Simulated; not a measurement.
How long does PBE0 take for GeNH6?

GeNH6 has 8 atoms, and is taken here as neutral and with spin multiplicity 2. A geometry optimisation at the PBE0/def2-SVP level (76 basis functions) took 12 s, on 2 threads of an AMD EPYC 9R45 (Zen 5).

Neighbour distances at the start: Ge–H 1.54 Å, N–H 1.02 Å. No bond of normal length joins NH3 and GeH3, which come within 2.81 Å. Geometry optimisation, computed with an electronic-structure code. Settings: def2-SVP (76 functions); unrestricted. PBE0 took 12 s on 2 threads of an AMD EPYC 9R45 (Zen 5). Result: energy −2134.66240 hartree, dipole 1.07 D.

Neighbour distances at the start: Ge–H 1.56 Å, N–H 1.03 to 1.04 Å. No bond of normal length joins GeH3 and NH3, which come within 2.75 Å. Geometry optimisation, computed with an electronic-structure code. Settings: def2-SVP (76 functions); unrestricted. PBE took 6.3 s on 2 threads of an AMD EPYC 9R45 (Zen 5). Result: energy −2134.59692 hartree, dipole 0.36 D.

The PBE0 run was launched with:
    dft run input.yaml --threads 2 --pin off --max-ram 3072MiB --backend cpu --events-out ev --progress --plain --runs-dir out

Times are wall-clock times, each measured once on a host shared with other jobs, which makes it rough. The program was a development build of December 2026, and later builds may differ in speed. Unless noted, its times include a search for a lower state from other starts. Results belong to these settings; their convergence is not shown here.
